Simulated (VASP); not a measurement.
# How long does r²SCAN take for PH3O4?

The system is a periodic cell of composition PH3O4. A run at the r²SCAN level (32 atoms, 4×5×2 k mesh) needed 11 min in VASP, on one NVIDIA H100 GPU and 1 MPI rank on an AMD EPYC 7R13 (Zen 3).

Cell: 32 atoms, space group P2_1/c, edges of 5.748, 4.732 and 11.495 Å, angles of 90°, 95.8° and 90°, 9.72 Å³ per atom. Single points with forces, stress and field gradients, computed with VASP 6.6.1. Settings: a 4×5×2 k mesh; no spin polarisation. Hardware for each run: one NVIDIA H100 GPU and 1 MPI rank on an AMD EPYC 7R13 (Zen 3).
- PBE (plane waves to 520 eV with PAW (H, O, P)): 3.9 min; gap 6.17 eV, pressure 5.3 GPa, largest force 0.721 eV/Å
- r²SCAN (plane waves to 580 eV with PAW (H, O, P)): 11 min; gap 6.75 eV, pressure 0.0 GPa, largest force 0.025 eV/Å

No cost ratio is given, since the runs differ in settings. The time of r²SCAN includes a first step with PBE, which took 4.2 min. A busy host probably lengthened the runs of PBE and r²SCAN.

Each step of the r²SCAN run was launched with `mpirun -np 1 vasp_std > vasp.out`.

Times are wall-clock times, each measured once on a shared host, where other jobs can slow it. Other jobs may have used the GPU too. Gaps are read on the k mesh, which can miss the band edges. Results belong to these settings; their convergence is not shown here.
